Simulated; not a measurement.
# BSiH5Br: results and run times by method

BSiH5Br has 8 atoms, and is taken here as neutral and with spin multiplicity 2. A run at the CCSD(T)/def2-TZVPP level (191 basis functions) took 31 s, on 8 threads of an AMD EPYC 9R45 (Zen 5).

Neighbour distances: Si–Br 2.22 Å, B–Si 2.08 Å, Si–H 1.48 Å, B–H 1.19 to 1.25 Å. The geometry need not be a minimum. Single points, run with an electronic-structure code. Settings: unrestricted. Each run used 8 threads of an AMD EPYC 9R45 (Zen 5).

| Method | Basis | Energy (hartree) | Correlation energy (hartree) | Wall time | Notes |
| --- | --- | --- | --- | --- | --- |
| LDA | def2-TZVPP (191 functions) | −2886.43589 | – | 0.45 s |  |
| PBE-D4 | def2-TZVPP (191 functions) | −2890.90774 | – | 0.60 s |  |
| B97M-V | def2-TZVPP (191 functions) | −2890.96452 | – | 2.1 s |  |
| r²SCAN-D4 | def2-TZVPP (191 functions) | −2891.43592 | – | 1.1 s |  |
| HF | STO-3G (37 functions) | −2857.49667 | – | 0.10 s |  |
| B3LYP-D4 | def2-TZVPP (191 functions) | −2891.56089 | – | 0.85 s |  |
| PBE0-D4 | def2-TZVPP (191 functions) | −2891.03680 | – | 0.85 s |  |
| ωB97M-V | def2-TZVPP (191 functions) | −2891.29035 | – | 2.2 s |  |
| PBE-QIDH | def2-TZVPP (191 functions) | −2890.63125 | – | 1.1 s | 15 frozen orbitals |
| MP2 | def2-QZVPP (366 functions) | −2889.84802 | −0.85365 | 4.2 s | 15 frozen orbitals |
| RPA@PBE | def2-TZVPP (191 functions) | −2889.79124 | −0.90366 | 1.8 s | 15 frozen orbitals |
| CCSD(T) | def2-TZVPP (191 functions) | −2889.51490 | −0.58065 | 31 s | 15 frozen orbitals |

No ratio to PBE-D4/def2-TZVPP is drawn for the higher levels, because of different settings or searches for a lower state.

The CCSD(T)/def2-TZVPP run was launched with `dft run in.yaml --threads 8 --pin off --events-out ev --progress --plain --max-ram 19148MiB`.

Each time is the wall time of a single run on a host shared with other jobs, which makes it rough. The program was a development build of December 2026, and later builds may differ in speed. Unless noted, its times include a search for a lower state from other starts. The results hold for the settings shown, and need not be converged.
